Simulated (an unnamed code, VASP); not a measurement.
# What PBE and r²SCAN cost for Sc5As3

The system is a crystal of composition Sc5As3. A run at the r²SCAN level (16 atoms, 6×6×6 k mesh) needed 84 min in VASP, with 1 MPI rank on an AMD EPYC (Zen 5).

Starting cell: 16 atoms, space group I4/mcm, edges of 7.997 Å, angles of 126.6°, 126.6° and 78.8°, 19.91 Å³ per atom. Relaxation of cell and atoms, run with the unnamed code. Further output: populations and fields on a grid. Settings: plane waves to 420 eV with PAW; a 6×6×6 k mesh; spin-polarised; PBE. Result: relaxed volume 19.95 Å³/atom, no gap, net moment 5.86 μB.

Another cell: 16 atoms, space group I4/mcm, edges of 7.971 Å, angles of 97.1°, 97.1° and 138.8°, 19.53 Å³ per atom. Single point with forces, stress and fields on a grid, run with VASP 6.6.1. Settings: plane waves to 550 eV with PAW (As, Sc_sv); a 6×6×6 k mesh; no spin polarisation. r²SCAN took 84 min with 1 MPI rank on an AMD EPYC (Zen 5). Result: no gap, pressure −0.4 GPa, largest force 0.016 eV/Å.

The time of r²SCAN includes a first step with PBE, which took 21 min.

Each step of the r²SCAN run was launched with `mpirun -np 1 vasp_std > vasp.out`.

Each time is the wall time of a single run on a host shared with other jobs, which makes it rough. The unnamed code was a development build of December 2026. The results hold for the settings shown, and need not be converged.
